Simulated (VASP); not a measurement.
# PuSe2 at 3 levels of theory: results, times and hardware

The system is a crystal of composition PuSe2. A run at the r²SCAN level (3 atoms, 8×8×8 k mesh) finished in 28 min in VASP, with 1 MPI rank on an AMD EPYC 7R13 (Zen 3).

Cell: 3 atoms, space group Fm-3m, edges of 4.811 Å, angles of 60°, 26.25 Å³ per atom. Single points, run with VASP 6.6.1. Settings: an 8×8×8 k mesh.

| Method | Basis | Gap (eV) | Pressure (GPa) | Net moment (μB) | Wall time | Hardware | Notes |
| --- | --- | --- | --- | --- | --- | --- | --- |
| PBE | PAW (Pu, Se), 510 eV | none | −3.8 | – | 62 s | 1 MPI rank, Intel Xeon Platinum 8488C (Sapphire Rapids) | no spin polarisation |
| PBEsol | PAW (Pu, Se), 500 eV | none | −4.1 | 4.00 | 2.5 min | 1 MPI rank, AMD EPYC 9R14 (Zen 4) | spin-polarised; also populations |
| r²SCAN | PAW (Pu, Se), 800 eV | none | −0.2 | 4.00 | 28 min | 1 MPI rank, AMD EPYC 7R13 (Zen 3) | spin-polarised; also populations and fields on a grid |

No ratio to PBE is drawn for r²SCAN, since the runs differ in hardware and settings. The time of r²SCAN includes a first step with PBE, which took 5.3 min. A busy host probably lengthened the run of r²SCAN.

Each step of the r²SCAN run was launched with `mpirun -np 1 vasp_std > vasp.out`.

Each time is the wall time of a single run on a host shared with other jobs, which makes it rough. Some runs may not have reached the lowest state. Results belong to these settings; their convergence is not shown here.
